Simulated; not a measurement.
# What PBE and HSE06 cost for La2S3

The system is a crystal of composition La2S3. A run at the HSE06 level (20 atoms, 2×4×2 k mesh) took 3.9 min, on one NVIDIA H100 GPU and 2 threads of an AMD EPYC 7R13 (Zen 3).

Cell: 20 atoms, space group Pnma, edges of 7.630, 4.163 and 15.915 Å, angles of 90°, 25.28 Å³ per atom. Single points with forces, stress and bands on a path, computed with an electronic-structure code. Settings: no spin polarisation. Hardware for each run: one NVIDIA H100 GPU and 2 threads of an AMD EPYC 7R13 (Zen 3).
- PBE (plane waves to 420 eV with PAW; 4×6×2 mesh; also fields on a grid): 12 s; gap 1.04 eV, pressure −0.2 GPa, largest force 0.025 eV/Å
- r²SCAN (plane waves to 500 eV with PAW; 4×6×2 mesh): 15 s; gap 1.35 eV, pressure 0.0 GPa, largest force 0.005 eV/Å
- HSE06 (plane waves to 420 eV with PAW; 2×4×2 mesh; also fields on a grid): 3.9 min; gap 1.76 eV, pressure −0.9 GPa, largest force 0.042 eV/Å
- PBE0 (plane waves to 420 eV with PAW; 2×4×2 mesh): 3.9 min; gap 2.45 eV, pressure −0.8 GPa, largest force 0.039 eV/Å

No ratio to PBE is drawn for r²SCAN, HSE06 or PBE0, since the runs differ in settings.

Starting cell: 20 atoms, space group Pnma, edges of 7.628, 4.158 and 15.895 Å, angles of 90°, 25.21 Å³ per atom. Relaxations of cell and atoms, run with an electronic-structure code. Further output: fields on a grid. Settings: a 4×8×2 k mesh; no spin polarisation.
- PBE (plane waves to 420 eV with PAW (an earlier set)): 41 s on 8 threads of an AMD EPYC 9R45 (Zen 5); relaxed volume 25.22 Å³/atom, gap 1.03 eV
- r²SCAN (plane waves to 500 eV with PAW (an earlier set)): 4.3 min on 8 threads of an Arm Neoverse V1; relaxed volume 25.27 Å³/atom, gap 1.35 eV

No cost ratio is given, since the runs differ in hardware and settings.

The r²SCAN (relaxation) run was launched with `dft run input.yaml --threads 8 --pin off --max-ram 22528MiB --backend cpu --events-out ev --progress --plain --runs-dir out`.

Times are wall-clock times, each measured once on a shared host, where other jobs can slow it. Other jobs may have used the GPU too. The times of the program are those of a development build of December 2026. Gaps are read on the k mesh, which can miss the band edges. Results belong to these settings; their convergence is not shown here.
